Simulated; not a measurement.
# The cost of calculations on KNO3

The system is a crystal of composition KNO3. A relaxation of cell and atoms at the r²SCAN level (5 atoms, 6×6×6 k mesh) finished in 33 s, on 1 thread of an Intel Xeon 6975P-C (Granite Rapids).

Starting cell: 5 atoms, space group R3m, edges of 4.281 Å, angles of 79°, 14.92 Å³ per atom. Relaxations of cell and atoms, computed with an electronic-structure code. Settings: a 6×6×6 k mesh; no spin polarisation.

| Method | Basis | Relaxed volume (Å³/atom) | Gap (eV) | Wall time | Hardware |
| --- | --- | --- | --- | --- | --- |
| PBE | PAW, 420 eV | 16.69 | 3.04 | 93 s | 1 thread, Arm Neoverse V1 |
| r²SCAN | PAW, 500 eV | 15.09 | 3.63 | 33 s | 1 thread, Intel Xeon 6975P-C (Granite Rapids) |

No ratio is drawn from the two times, since the runs differ in hardware and settings.

The r²SCAN run was launched with `dft run input.yaml --threads 1 --pin off --max-ram 2560MiB --backend cpu --events-out ev --progress --plain --runs-dir out`.

Times are wall-clock times, each measured once on a host shared with other jobs, which makes it rough. The times of the program are those of a development build of December 2026. Gaps are read on the k mesh, which can miss the band edges. The results hold for the settings shown, and need not be converged.
